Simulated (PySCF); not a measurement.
# C7H9NS: results and run times by method

C7H9NS (SMILES CSc1ccc(N)cc1) has 18 atoms, and is taken here as neutral and with spin multiplicity 1. An NMR calculation at the PBE0/pcSseg-1 level (205 basis functions) took 93 s in PySCF, on 1 thread of an Intel Xeon at 2.5 GHz.

Neighbour distances include: C–S 1.77 to 1.80 Å, C–N 1.38 Å, C–C 1.39 to 1.41 Å, N–H 1.01 Å. TDDFT calculation with polarisability, computed with PySCF 2.14.0 (with in-house routines). Settings: def2-SVPD (259 functions); density fitting; continuum solvent, tetrahydrofuran. CAM-B3LYP (6 singlets) took 2.0 min on 1 thread of an Intel Xeon at 2.5 GHz. Result: lowest singlet excitation 4.39 eV, HOMO–LUMO gap 7.37 eV.

The geometry is the same as above. NMR calculation, run with PySCF 2.14.0 (with in-house routines). Settings: pcSseg-1 (205 functions); density fitting; continuum solvent, tetrahydrofuran. PBE0 took 93 s on 1 thread of an Intel Xeon at 2.5 GHz. Result: mean C shielding 70.6 ppm, mean H shielding 26.61 ppm, HOMO–LUMO gap 5.20 eV.

Each time is the wall time of a single run on a shared host, where other jobs can slow it. Results belong to these settings; their convergence is not shown here.
